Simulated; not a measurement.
# The cost of calculations on GeH3OF

GeH3OF (SMILES [OH][GeH2][F]) has 6 atoms, and is taken here as neutral and with spin multiplicity 1. A run at the CCSD(T)/def2-QZVPP level (293 basis functions) took 3.1 s, on one NVIDIA H100 GPU and 2 threads of an AMD EPYC 7R13 (Zen 3). Every run below took under a minute.

Neighbour distances: Ge–F 1.74 Å, Ge–O 1.76 Å, Ge–H 1.53 Å, O–H 0.96 Å. Single points, run with an electronic-structure code.

| Method | Basis | Energy (hartree) | Correlation energy (hartree) | HOMO–LUMO gap (eV) | Dipole (D) | Wall time | Hardware | Notes |
| --- | --- | --- | --- | --- | --- | --- | --- | --- |
| LDA | def2-TZVPP (152 functions) | −2249.65940 | – | 6.91 | – | 0.60 s | 2 threads, AMD EPYC 7R13 (Zen 3) |  |
| BLYP-D4 | def2-TZVPP (152 functions) | −2254.05320 | – | 6.87 | – | 0.96 s | 2 threads, AMD EPYC 7R13 (Zen 3) |  |
| B97M-V | def2-TZVPP (152 functions) | −2253.56694 | – | 7.73 | – | 3.7 s | 2 threads, AMD EPYC 7R13 (Zen 3) |  |
| r²SCAN-D4 | def2-TZVPP (152 functions) | −2253.92742 | – | 7.87 | 1.89 | 2.2 s | 2 threads, AMD EPYC 7R13 (Zen 3) | also forces |
| HSE06-D4 | def2-TZVPP (152 functions) | −2253.56824 | – | 8.78 | – | 1.6 s | 2 threads, AMD EPYC 7R13 (Zen 3) |  |
| LC-ωPBE | def2-TZVPP (152 functions) | −2253.64820 | – | 14.61 | – | 1.2 s | 2 threads, AMD EPYC 7R13 (Zen 3) |  |
| PBE0-D4 | def2-TZVPP (152 functions) | −2253.57535 | – | 9.56 | – | 1.5 s | 2 threads, AMD EPYC 7R13 (Zen 3) |  |
| PBE-QIDH | def2-TZVPP (152 functions) | −2253.22917 | – | – | – | 2.3 s | 2 threads, AMD EPYC 7R13 (Zen 3) | 11 frozen orbitals |
| RPA@PBE | def2-TZVPP (152 functions) | −2252.65447 | −1.15166 | – | – | 2.6 s | 2 threads, AMD EPYC 7R13 (Zen 3) | 11 frozen orbitals |
| CCSD(T) | def2-TZVPP (152 functions) | −2252.34396 | −0.78354 | – | – | 2.6 s | 1 × NVIDIA H100 + 2 threads, AMD EPYC 7R13 (Zen 3) | 11 frozen orbitals |
| CCSD(T) | def2-QZVPP (293 functions) | −2252.68714 | −1.07533 | – | – | 3.1 s | 1 × NVIDIA H100 + 2 threads, AMD EPYC 7R13 (Zen 3) | 11 frozen orbitals |

With matching settings and hardware, PBE0-D4/def2-TZVPP took about 0.40 times as long as B97M-V/def2-TZVPP, and PBE-QIDH/def2-TZVPP about 0.62 times. A ratio under one can come from fewer iterations or a quieter host. No ratio to B97M-V/def2-TZVPP is drawn for RPA@PBE/def2-TZVPP, CCSD(T)/def2-TZVPP or CCSD(T)/def2-QZVPP, because of different hardware or settings or possibly different loads on the hosts.

Neighbour distances at the start: Ge–F 1.68 Å, Ge–O 1.77 Å, Ge–H 1.55 Å, O–H 1.01 Å. Geometry optimisations, run with an electronic-structure code.

| Method | Basis | Energy (hartree) | Dipole (D) | Wall time | Hardware |
| --- | --- | --- | --- | --- | --- |
| r²SCAN-D4 | def2-SVP (75 functions) | −2253.43780 | 1.89 | 26 s | 2 threads, AMD EPYC 7R43 (Zen 3) |
| B3LYP | def2-TZVP (128 functions) | −2254.06092 | 1.99 | 17 s | 4 threads, Arm Neoverse N1 |

No cost ratio is given, since the runs differ in hardware and settings.

The CCSD(T)/def2-QZVPP run was launched with `dft run in.yaml --threads 2 --pin off --events-out ev --progress --plain --max-ram 22528MiB --backend cuda --devices 0, --max-vram 18GiB`.

Times are wall-clock times, each measured once on a host shared with other jobs, which makes it rough. Other jobs may have used the GPU too. The program was a development build of December 2026, and later builds may differ in speed. Unless noted, its times include a search for a lower state from other starts. Results belong to these settings; their convergence is not shown here.
